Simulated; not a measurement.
# The cost of calculations on H5O

H5O (SMILES [H][H].[OH3+]) has 6 atoms, and is taken here with a charge of +1 and with spin multiplicity 1. A run at the CCSD(T)/def2-TZVPPD level (125 basis functions) needed 3.1 s, on 2 threads of an Arm Neoverse V1. Every run below took under ten seconds.

Neighbour distances: O–H 0.98 to 1.01 Å, H–H 0.76 Å. No bond of normal length joins H3O and H2, which come within 1.57 Å. Single points, run with an electronic-structure code. Hardware for each run: 2 threads of an Arm Neoverse V1.

| Method | Basis | Energy (hartree) | Correlation energy (hartree) | Wall time | Notes |
| --- | --- | --- | --- | --- | --- |
| BLYP-D4 | def2-TZVPPD (125 functions) | −77.90269 | – | 0.70 s |  |
| PBE-D4 | def2-TZVPPD (125 functions) | −77.83399 | – | 0.55 s |  |
| B97M-V | def2-TZVPPD (125 functions) | −77.89467 | – | 2.5 s |  |
| r²SCAN-D4 | def2-TZVPPD (125 functions) | −77.88165 | – | 1.2 s |  |
| HF | STO-3G (10 functions) | −76.44450 | – | 0.05 s |  |
| B3LYP-D4 | def2-TZVPPD (125 functions) | −77.93239 | – | 0.75 s |  |
| HSE06-D4 | def2-TZVPPD (125 functions) | −77.83420 | – | 0.85 s |  |
| ωB97M-V | def2-TZVPPD (125 functions) | −77.87735 | – | 2.0 s |  |
| B2PLYP | def2-TZVPPD (125 functions) | −77.86744 | – | 1.2 s | 1 frozen orbital |
| MP2 | def2-QZVPPD (231 functions) | −77.79718 | −0.31306 | 2.8 s | 1 frozen orbital |
| CCSD(T) | def2-TZVPPD (125 functions) | −77.79541 | −0.31525 | 3.1 s | 1 frozen orbital |

At the same numerical settings on the same kind of machine, ωB97M-V/def2-TZVPPD took about 0.78 times as long as B97M-V/def2-TZVPPD, B2PLYP/def2-TZVPPD about 0.48 times and CCSD(T)/def2-TZVPPD about 1.2 times. A ratio under one can come from fewer iterations or a quieter host. No ratio to B97M-V/def2-TZVPPD is drawn for B3LYP-D4/def2-TZVPPD, HSE06-D4/def2-TZVPPD or MP2/def2-QZVPPD, because of different settings or a very short run.

The CCSD(T)/def2-TZVPPD run was launched with `dft run in.yaml --threads 2 --pin off --events-out ev --progress --plain --max-ram 5222MiB`.

Each time is the wall time of a single run on a host shared with other jobs, which makes it rough. The program was a development build of December 2026, and later builds may differ in speed. Unless noted, its times include a search for a lower state from other starts. Results belong to these settings; their convergence is not shown here.
